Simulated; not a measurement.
# The cost of calculations on SiSbNH6O

SiSbNH6O (SMILES N[SiH2][SbH][OH]) has 10 atoms, and is taken here as neutral and with spin multiplicity 1. A run at the CCSD(T)/def2-TZVPP level (238 basis functions) finished in 2.3 min, on 4 threads of an Arm Neoverse V2. Every run below took under five minutes.

Neighbour distances include: Si–Sb 2.58 Å, Sb–O 1.99 Å, Si–N 1.72 Å, Sb–H 1.72 Å. Single points, computed with an electronic-structure code. Settings: core potential. Each run used 4 threads of an Arm Neoverse V2.

| Method | Basis | Energy (hartree) | Correlation energy (hartree) | HOMO–LUMO gap (eV) | Dipole (D) | Wall time | Notes |
| --- | --- | --- | --- | --- | --- | --- | --- |
| PBE-D4 | def2-TZVPP (238 functions) | −663.13701 | – | 3.59 | 1.50 | 2.0 s | also forces |
| r²SCAN-D4 | def2-TZVPP (238 functions) | −663.43593 | – | 4.07 | 1.54 | 3.5 s | also forces |
| PBE0-D4 | def2-TZVPP (238 functions) | −663.17853 | – | 5.45 | – | 2.3 s |  |
| ωB97M-V | def2-TZVPP (238 functions) | −663.31997 | – | 9.16 | 1.66 | 9.0 s | also forces |
| ωB97X-V | def2-TZVPP (238 functions) | −663.32569 | – | 9.53 | – | 6.5 s |  |
| B2PLYP | def2-TZVPP (238 functions) | −663.01020 | – | – | – | 4.2 s | 11 frozen orbitals |
| MP2 | def2-QZVPP (446 functions) | −662.34289 | −1.22299 | – | – | 15 s | 11 frozen orbitals |
| CCSD(T) | def2-TZVPP (238 functions) | −662.09438 | −0.99334 | – | – | 2.3 min | 11 frozen orbitals |

On like hardware and at like settings, r²SCAN-D4/def2-TZVPP took about 1.7 times as long as PBE-D4/def2-TZVPP, and ωB97M-V/def2-TZVPP about 4.5 times. No ratio to PBE-D4/def2-TZVPP is drawn for the other higher levels, since the runs differ in settings.

The CCSD(T)/def2-TZVPP run was launched with `dft run in.yaml --threads 4 --pin off --events-out ev --progress --plain --max-ram 10444MiB`.

Times are wall-clock times, each measured once on a shared host, where other jobs can slow it. The program was a development build of December 2026, and later builds may differ in speed. Unless noted, its times include a search for a lower state from other starts. Results belong to these settings; their convergence is not shown here.
